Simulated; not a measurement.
# The cost of calculations on C3H6Al

C3H6Al (SMILES C=[CH][Al][CH3]) has 10 atoms, and is taken here as neutral and with spin multiplicity 2. A run at the CCSD(T)/def2-TZVPP level (219 basis functions) took 47 s, on 4 threads of an Intel Xeon 6975P-C (Granite Rapids).

Neighbour distances: Al–C 1.96 to 1.97 Å, C–C 1.34 Å, C–H 1.09 to 1.10 Å. Single points, computed with an electronic-structure code. Settings: unrestricted. Each run used 4 threads of an Intel Xeon 6975P-C (Granite Rapids).

| Method | Basis | Energy (hartree) | Correlation energy (hartree) | Dipole (D) | Wall time | Notes |
| --- | --- | --- | --- | --- | --- | --- |
| LDA | def2-TZVPP (219 functions) | −358.16049 | – | – | 1.0 s |  |
| revPBE-D4 | def2-TZVPP (219 functions) | −360.28024 | – | – | 1.8 s |  |
| B97M-V | def2-TZVPP (219 functions) | −360.28682 | – | – | 5.5 s |  |
| r²SCAN-D4 | def2-TZVPP (219 functions) | −360.24424 | – | 0.56 | 3.1 s | also forces |
| HSE06-D4 | def2-TZVPP (219 functions) | −360.07233 | – | – | 2.1 s |  |
| LC-ωPBE | def2-TZVPP (219 functions) | −360.17568 | – | – | 2.7 s |  |
| PBE0-D4 | def2-TZVPP (219 functions) | −360.08619 | – | – | 1.9 s |  |
| PBE-QIDH | def2-TZVPP (219 functions) | −359.97074 | – | – | 4.4 s | 8 frozen orbitals |
| MP2 | def2-QZVPP (421 functions) | −359.62089 | −0.59318 | – | 22 s | 8 frozen orbitals |
| RPA@PBE | def2-TZVPP (219 functions) | −359.94933 | −0.97530 | – | 4.6 s | 8 frozen orbitals |
| CCSD(T) | def2-TZVPP (219 functions) | −359.64030 | −0.62489 | – | 47 s | 8 frozen orbitals |

No ratio to LDA/def2-TZVPP is drawn for the higher levels, because of different settings or searches for a lower state.

The CCSD(T)/def2-TZVPP run was launched with `dft run in.yaml --threads 4 --pin off --events-out ev --progress --plain --max-ram 10444MiB`.

Each time is the wall time of a single run on a host shared with other jobs, which makes it rough. The times of the program are those of a development build of December 2026. Unless noted, its times include a search for a lower state from other starts. Results belong to these settings; their convergence is not shown here.
